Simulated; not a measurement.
What r²SCAN and CCSD(T) cost for C4H7NSeSi

C4H7NSeSi (SMILES Nc1c[se]c([SiH3])c1) has 14 atoms, and is taken here as neutral and with spin multiplicity 1. A run at the CCSD(T)/def2-SVP level (155 basis functions) needed 3.6 min, on 2 threads of an AMD EPYC (Zen 3). Every run below took under five minutes.

Neighbour distances include: C–Se 1.87 to 1.88 Å, Si–C 1.87 Å, C–N 1.40 Å, C–C 1.37 to 1.44 Å. Single points, computed with an electronic-structure code. Hardware for each run: 2 threads of an AMD EPYC (Zen 3).

Method   Basis                       Energy (hartree)  Correlation energy (hartree)  Wall time  Notes
MP2      def2-TZVPP (343 functions)  −2900.08238       −1.24922                      63 s       19 frozen orbitals
CCSD(T)  def2-SVP (155 functions)    −2899.31637       −1.11966                      3.6 min    19 frozen orbitals

No ratio is drawn from the two times, since the runs differ in settings.

Another geometry was used too. Neighbour distances include: C–Se 1.86 to 1.88 Å, Si–C 1.88 Å, C–N 1.39 Å, C–C 1.36 to 1.43 Å. Single point, run with an electronic-structure code. Settings: def2-SVP (155 functions); no search from other starts. r²SCAN-D4 took 11 s on 2 threads of an AMD EPYC (Zen 3). Result: energy −2901.72496 hartree, HOMO–LUMO gap 3.51 eV.

The CCSD(T)/def2-SVP run was launched with:
    dft run input.yaml --threads 2 --pin off --max-ram 5220MiB --events-out events.jsonl --progress --plain --runs-dir runs

Times are wall-clock times, each measured once on a host shared with other jobs, which makes it rough. The times of the program are those of a development build of December 2026. Unless noted, its times include a search for a lower state from other starts. Results belong to these settings; their convergence is not shown here.
